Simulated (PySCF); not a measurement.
C4H13NSi2: results and run times by method

C4H13NSi2 (SMILES C=CC[SiH2][SiH2]NC) has 20 atoms, and is taken here as neutral and with spin multiplicity 1. An NMR calculation at the PBE0/pcSseg-1 level (198 basis functions) finished in 29 s in PySCF, on 1 thread of an Arm Neoverse V1.

Neighbour distances include: Si–Si 2.31 Å, Si–N 1.72 Å, Si–C 1.92 Å, C–N 1.44 Å. NMR calculations, run with PySCF 2.14.0 (with in-house routines). Settings: density fitting.

Method  Basis                     Mean C shielding (ppm)  Mean H shielding (ppm)  HOMO–LUMO gap (eV)  Wall time  Hardware                   Notes
revPBE  6-31G (97 functions)      124.6                   29.61                   4.09                21 s       1 thread, Arm Neoverse V2  also field gradients and a triplet excitation
PBE0    pcSseg-1 (198 functions)  106.9                   28.09                   6.24                29 s       1 thread, Arm Neoverse V1  continuum solvent, acetone

No ratio is drawn from the two times, since the runs differ in hardware and settings.

Times are wall-clock times, each measured once on a shared host, where other jobs can slow it. Results belong to these settings; their convergence is not shown here.
